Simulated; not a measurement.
# CH3ClFIn at 10 levels of theory: results, times and hardware

CH3ClFIn has 7 atoms, and is taken here with a charge of −1 and with spin multiplicity 2. A run at the CCSD(T)/def2-SVP level (87 basis functions) needed 70 s, on 1 thread of an Arm Neoverse N1. Every run below took under five minutes.

Neighbour distances: In–Cl 2.54 Å, In–F 2.04 Å, In–C 2.28 Å, C–H 1.10 Å. Single points, computed with an electronic-structure code. Settings: def2-SVP (87 functions); unrestricted; core potential. Hardware for each run: 1 thread of an Arm Neoverse N1.

| Method | Energy (hartree) | Correlation energy (hartree) | Wall time | Notes |
| --- | --- | --- | --- | --- |
| PBE | −789.60689 | – | 6.3 s |  |
| SVWN5 | −787.13079 | – | 2.9 s |  |
| r²SCAN | −789.92885 | – | 17 s |  |
| HF | −787.61654 | – | 3.3 s |  |
| B3LYP | −790.03270 | – | 8.7 s |  |
| PBE0-D4 | −789.65869 | – | 9.9 s |  |
| ωB97M-V | −789.82000 | – | 43 s |  |
| B2PLYP | −789.40046 | – | 12 s | 11 frozen orbitals |
| MP2 | −788.16330 | −0.54676 | 3.6 s | 11 frozen orbitals |
| CCSD(T) | −788.21189 | −0.59534 | 70 s | 11 frozen orbitals |

No ratio to PBE is drawn for the higher levels, because of different settings or searches for a lower state. MP2 gives 92 % of the correlation energy of CCSD(T).

The CCSD(T) run was launched with `dft run run.yaml --threads 1 --pin off --max-ram 3480MiB --events-out events.jsonl --progress --plain --runs-dir runs`.

Each time is the wall time of a single run on a host shared with other jobs, which makes it rough. The program was a development build of December 2026, and later builds may differ in speed. Unless noted, its times include a search for a lower state from other starts. The results hold for the settings shown, and need not be converged.
